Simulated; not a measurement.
# Timings for CH2BFO: BLYP, CCSD(T) and more

CH2BFO (SMILES O=CBF) has 6 atoms, and is taken here as neutral and with spin multiplicity 1. A run at the CCSD(T)/def2-TZVPP level (152 basis functions) needed 15 s, on 2 threads of an Intel Xeon Platinum 8488C (Sapphire Rapids). Every run below took under a minute.

Neighbour distances include: C–O 1.21 Å, B–F 1.32 Å, B–C 1.60 Å, C–H 1.12 Å. Single points, run with an electronic-structure code. Each run used 2 threads of an Intel Xeon Platinum 8488C (Sapphire Rapids).

| Method | Basis | Energy (hartree) | Correlation energy (hartree) | HOMO–LUMO gap (eV) | Dipole (D) | Wall time | Notes |
| --- | --- | --- | --- | --- | --- | --- | --- |
| BLYP-D4 | def2-TZVPP (152 functions) | −239.30983 | – | 1.99 | – | 1.0 s |  |
| revPBE-D4 | def2-TZVPP (152 functions) | −239.27559 | – | 1.96 | – | 0.95 s |  |
| B97M-V | def2-TZVPP (152 functions) | −239.29178 | – | 2.63 | – | 3.1 s |  |
| r²SCAN-D4 | def2-TZVPP (152 functions) | −239.22058 | – | 2.40 | 1.43 | 1.9 s | also forces |
| HSE06-D4 | def2-TZVPP (152 functions) | −239.07093 | – | 3.80 | – | 1.1 s |  |
| PBE0-D4 | def2-TZVPP (152 functions) | −239.08228 | – | 4.60 | – | 1.0 s |  |
| r²SCANh-D4 | def2-TZVPP (152 functions) | −239.20724 | – | 3.42 | – | 1.6 s |  |
| PBE-QIDH | def2-TZVPP (152 functions) | −239.04658 | – | – | – | 2.0 s | 4 frozen orbitals |
| MP2 | def2-QZVPP (288 functions) | −238.93939 | −0.78280 | – | – | 7.5 s | 4 frozen orbitals |
| RPA@PBE | def2-TZVPP (152 functions) | −239.23519 | −1.13429 | – | – | 2.0 s | 4 frozen orbitals |
| CCSD(T) | def2-TZVPP (152 functions) | −238.91315 | −0.76733 | – | – | 15 s | 4 frozen orbitals |

At the same numerical settings on the same kind of machine, PBE-QIDH/def2-TZVPP took about 2.0 times as long as BLYP-D4/def2-TZVPP, RPA@PBE/def2-TZVPP about 2.0 times and CCSD(T)/def2-TZVPP about 15 times. No ratio to BLYP-D4/def2-TZVPP is drawn for r²SCAN-D4/def2-TZVPP or MP2/def2-QZVPP, since the runs differ in settings.

The CCSD(T)/def2-TZVPP run was launched with `dft run in.yaml --threads 2 --pin off --events-out ev --progress --plain --max-ram 4352MiB`.

Times are wall-clock times, each measured once on a host shared with other jobs, which makes it rough. The program was a development build of December 2026, and later builds may differ in speed. Unless noted, its times include a search for a lower state from other starts. The results hold for the settings shown, and need not be converged.
